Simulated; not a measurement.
# What HF and r²SCAN cost for AlSi2H4F

AlSi2H4F (SMILES [F][AlH-]1[SiH+][SiH2]1) has 8 atoms, and is taken here as neutral and with spin multiplicity 1. A run at the r²SCAN-D4/def2-SVP level (88 basis functions) finished in 4.5 s, on 1 thread of an Intel Xeon at 2.5 GHz (Skylake/Cascade Lake). Every run below took under ten seconds.

Neighbour distances include: Si–Si 2.30 Å, Al–Si 2.43 to 2.57 Å, Al–F 1.66 Å, Si–H 1.48 to 1.52 Å. Single points, run with an electronic-structure code. Hardware for each run: 1 thread of an Intel Xeon at 2.5 GHz (Skylake/Cascade Lake).
- r²SCAN-D4 (def2-SVP, 88 functions; no search from other starts): 4.5 s; energy −923.19811 hartree, HOMO–LUMO gap 2.03 eV
- HF (STO-3G, 36 functions): 0.59 s; energy −910.50457 hartree

No ratio is drawn from the two times, since the runs differ in settings.

The r²SCAN-D4/def2-SVP run was launched with `dft run input.yaml --threads 1 --pin off --max-ram 2610MiB --events-out events.jsonl --progress --plain --runs-dir runs`.

Times are wall-clock times, each measured once on a host shared with other jobs, which makes it rough. The program was a development build of December 2026, and later builds may differ in speed. Unless noted, its times include a search for a lower state from other starts. The results hold for the settings shown, and need not be converged.
